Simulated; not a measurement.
# What PBE and PBE0 cost for BH2SClF2

BH2SClF2 has 7 atoms, and is taken here as neutral and with spin multiplicity 1. A geometry optimisation at the PBE0-D4/6-31G* level (87 basis functions) needed 45 s, on 2 threads of an Arm Neoverse V1. Every run below took under a minute.

Neighbour distances at the start: B–S 1.87 Å, B–F 1.31 Å, Cl–H 1.33 Å, S–H 1.35 Å. No bond of normal length joins BHSF2 and HCl, which come within 2.60 Å. Geometry optimisation, computed with an electronic-structure code. Settings: 6-31G* (87 functions). PBE0-D4 took 45 s on 2 threads of an Arm Neoverse V1. Result: energy −1083.72287 hartree, dipole 2.61 D.

Neighbour distances at the start: B–S 1.87 Å, B–F 1.33 Å, Cl–H 1.34 Å, S–H 1.36 Å. No bond of normal length joins BHSF2 and HCl, which come within 2.60 Å. Geometry optimisation, run with an electronic-structure code. Settings: 6-31G* (87 functions). PBE-D4 took 29 s on 2 threads of an Arm Neoverse V1. Result: energy −1083.64363 hartree, dipole 2.73 D.

The PBE0-D4 run was launched with `dft run input.yaml --threads 2 --pin off --max-ram 3072MiB --backend cpu --events-out ev --progress --plain --runs-dir out`.

Each time is the wall time of a single run on a host shared with other jobs, which makes it rough. The program was a development build of December 2026, and later builds may differ in speed. Unless noted, its times include a search for a lower state from other starts. The results hold for the settings shown, and need not be converged.
